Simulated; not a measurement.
# CH2I: results and run times by method

CH2I has 4 atoms, and is taken here with a charge of −1 and with spin multiplicity 1. A run at the CCSD(T)/def2-TZVPPD level (130 basis functions) needed 74 s, on 2 threads of an AMD EPYC 7571. Every run below took under five minutes.

Neighbour distances: C–I 1.91 Å, I–H 2.03 Å. Single points, computed with an electronic-structure code. Settings: def2-TZVPPD (130 functions); core potential. Each run used 2 threads of an AMD EPYC 7571.

| Method | Energy (hartree) | Correlation energy (hartree) | HOMO–LUMO gap (eV) | Wall time | Notes |
| --- | --- | --- | --- | --- | --- |
| PBE-D4 | −336.70007 | – | – | 3.5 s |  |
| r²SCAN-D4 | −336.83863 | – | – | 7.0 s |  |
| B3LYP-D4 | −336.84721 | – | – | 4.2 s |  |
| PBE0-D4 | −336.69891 | – | 2.94 | 4.3 s |  |
| ωB97M-V | −336.67303 | – | – | 16 s |  |
| CCSD(T) | −336.09186 | −0.77024 | – | 74 s | 5 frozen orbitals |

On like hardware and at like settings, r²SCAN-D4 took about 2.0 times as long as PBE-D4, ωB97M-V about 4.4 times and CCSD(T) about 21 times.

The CCSD(T) run was launched with `dft run in.yaml --threads 2 --pin off --events-out ev --progress --plain --max-ram 4352MiB`.

Times are wall-clock times, each measured once on a shared host, where other jobs can slow it. The program was a development build of December 2026, and later builds may differ in speed. Unless noted, its times include a search for a lower state from other starts. The results hold for the settings shown, and need not be converged.
